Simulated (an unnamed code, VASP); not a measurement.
What r²SCAN cost for AgAsSe3

The system is a crystal of composition AgAsSe3. A relaxation of cell and atoms at the r²SCAN+rVV10 level (5 atoms, 8×8×8 k mesh) took 7.7 min in the unnamed code, on 2 threads of an Intel Xeon at 2.5 GHz (Skylake/Cascade Lake).

Starting cell: 5 atoms, space group R3m, edges of 8.285 Å, angles of 27°, 20.62 Å³ per atom. Relaxation of cell and atoms, run with the unnamed code. Settings: plane waves to 500 eV with PAW; an 8×8×8 k mesh; no spin polarisation. r²SCAN+rVV10 took 7.7 min on 2 threads of an Intel Xeon at 2.5 GHz (Skylake/Cascade Lake). Result: relaxed volume 21.02 Å³/atom, no gap.

The cell is the same as at the start above. Single point with forces, stress and fields on a grid, computed with VASP 6.6.1. Settings: plane waves to 500 eV with PAW (Ag, As, Se); a 6×6×6 k mesh; no spin polarisation; PBEsol. Result: no gap, pressure 0.1 GPa, largest force 0.023 eV/Å.

The r²SCAN+rVV10 run was launched with:
    dft run input.yaml --threads 2 --pin off --max-ram 2211MiB --backend cpu --events-out ev --progress --plain --runs-dir out

Times are wall-clock times, each measured once on a shared host, where other jobs can slow it. The times of the unnamed code are those of a development build of December 2026. The results hold for the settings shown, and need not be converged.
